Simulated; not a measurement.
# Timings for GaAlHO: PBE, CCSDT(Q) and more

GaAlHO has 4 atoms, and is taken here as neutral and with spin multiplicity 6, which need not be its ground state. A run at the CCSDT(Q)/cc-pVDZ level (64 basis functions) finished in 2.5 min, on 1 thread of an Arm Neoverse V2. Every run below took under five minutes.

Neighbour distances: Ga–Al 2.39 Å, Ga–O 1.83 Å, Al–H 1.59 Å. Single points, run with an electronic-structure code.

| Method | Basis | Energy (hartree) | Correlation energy (hartree) | Wall time | Hardware | Notes |
| --- | --- | --- | --- | --- | --- | --- |
| PBE | cc-pVDZ (64 functions) | −2242.27829 | – | 23 s | 1 thread, Arm Neoverse V2 | unrestricted |
| revPBE | cc-pVDZ (64 functions) | −2242.57545 | – | 22 s | 1 thread, Arm Neoverse V2 | unrestricted |
| r²SCAN | cc-pVDZ (64 functions) | −2242.71518 | – | 65 s | 1 thread, Arm Neoverse V2 | unrestricted |
| HF | cc-pVDZ (64 functions) | −2240.35153 | – | 12 s | 1 thread, Arm Neoverse V2 | unrestricted |
| B3LYP | cc-pVDZ (64 functions) | −2242.84434 | – | 19 s | 1 thread, Arm Neoverse V2 | unrestricted |
| PBE0 | cc-pVDZ (64 functions) | −2242.33686 | – | 15 s | 1 thread, Arm Neoverse V2 | unrestricted |
| ωB97M-V | cc-pVDZ (64 functions) | −2242.62206 | – | 64 s | 1 thread, Arm Neoverse V2 | unrestricted |
| B2PLYP | cc-pVDZ (64 functions) | −2242.17196 | – | 16 s | 1 thread, Arm Neoverse V2 | 20 frozen orbitals; unrestricted |
| MP2 | cc-pVDZ (64 functions) | −2240.56523 | −0.21370 | 17 s | 1 thread, Arm Neoverse V2 | 20 frozen orbitals; unrestricted |
| RPA@PBE | cc-pVDZ (64 functions) | −2240.74098 | −0.44286 | 42 s | 1 thread, Arm Neoverse V2 | 20 frozen orbitals; unrestricted |
| SC-NEVPT2(13,11) | cc-pVDZ (64 functions) | −2240.55251 | – | 24 s | 1 thread, Arm Neoverse V2 | frozen core; restricted open-shell |
| CCSD(T) | cc-pVDZ (64 functions) | −2240.60928 | −0.25774 | 57 s | 1 thread, Arm Neoverse V2 | 20 frozen orbitals; unrestricted |
| CCSD(T) | cc-pVTZ (121 functions) | −2240.78064 | −0.32041 | 37 s | 1 × NVIDIA H100 + 2 threads, AMD EPYC 7R13 (Zen 3) | 20 frozen orbitals; unrestricted; also forces |
| CCSDT(Q) | cc-pVDZ (64 functions) | −2240.61270 | −0.26115 | 2.5 min | 1 thread, Arm Neoverse V2 | 20 frozen orbitals; unrestricted |

No ratio to PBE/cc-pVDZ is drawn for the higher levels, because of different hardware or settings or searches for a lower state. CCSDT(Q)/cc-pVDZ lies 3.42 millihartree below CCSD(T)/cc-pVDZ.

The CCSDT(Q)/cc-pVDZ run was launched with `dft run in.yaml --threads 1 --pin off --events-out ev --progress --plain --max-ram 2393MiB`.

Each time is the wall time of a single run on a host shared with other jobs, which makes it rough. Other jobs may have used the GPU too. The times of the program are those of a development build of December 2026. Unless noted, its times include a search for a lower state from other starts. Results belong to these settings; their convergence is not shown here.
